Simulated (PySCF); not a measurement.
# What LDA and PBE0 cost for C6H7

C6H7 has 13 atoms, and is taken here with a charge of +1 and with spin multiplicity 3, which need not be its ground state. A run at the PBE0-D3(BJ)/def2-TZVP level (228 basis functions) finished in 20 s in PySCF, on 1 thread of an Intel Xeon at 2.6 GHz. Every run below took under five minutes.

Neighbour distances: C–C 1.41 to 1.47 Å, C–H 1.09 to 1.11 Å. Single points, computed with PySCF 2.14.0 (with in-house routines). Settings: def2-TZVP (228 functions); unrestricted; density fitting. Hardware for each run: 1 thread of an Intel Xeon at 2.6 GHz.

| Method | Energy (hartree) | Wall time |
| --- | --- | --- |
| LDA | −230.40083 | 24 s |
| BP86-D3(BJ) | −232.58662 | 30 s |
| M06-L | −232.54684 | 59 s |
| PBE0-D3(BJ) | −232.30240 | 20 s |

At the same numerical settings on the same kind of machine, PBE0-D3(BJ) took about 0.82 times as long as LDA. A ratio under one can come from fewer iterations or a quieter host. No ratio to LDA is drawn for M06-L, since the runs differ in settings.

Each time is the wall time of a single run on a shared host, where other jobs can slow it. The results hold for the settings shown, and need not be converged.
